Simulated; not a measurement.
# How long does r²SCAN take for C2H2ClFNa?

C2H2ClFNa has 7 atoms, and is taken here as neutral and with spin multiplicity 2. A run at the r²SCAN-D4/def2-SVP level (85 basis functions) needed 7.2 s, on 1 thread of an Arm Neoverse V2. Every run below took under ten seconds.

Neighbour distances include: Na–Cl 2.58 Å, C–Cl 1.79 Å, Na–F 2.77 Å, Na–C 2.51 Å. Single points, computed with an electronic-structure code. Settings: unrestricted. Hardware for each run: 1 thread of an Arm Neoverse V2.
- r²SCAN-D4 (def2-SVP, 85 functions; no search from other starts): 7.2 s; energy −799.20377 hartree
- HF (STO-3G, 35 functions): 0.28 s; energy −788.36435 hartree

No cost ratio is given, since the runs differ in settings.

The r²SCAN-D4/def2-SVP run was launched with `dft run input.yaml --threads 1 --pin off --max-ram 2610MiB --events-out events.jsonl --progress --plain --runs-dir runs`.

Each time is the wall time of a single run on a host shared with other jobs, which makes it rough. The program was a development build of December 2026, and later builds may differ in speed. Unless noted, its times include a search for a lower state from other starts. The results hold for the settings shown, and need not be converged.
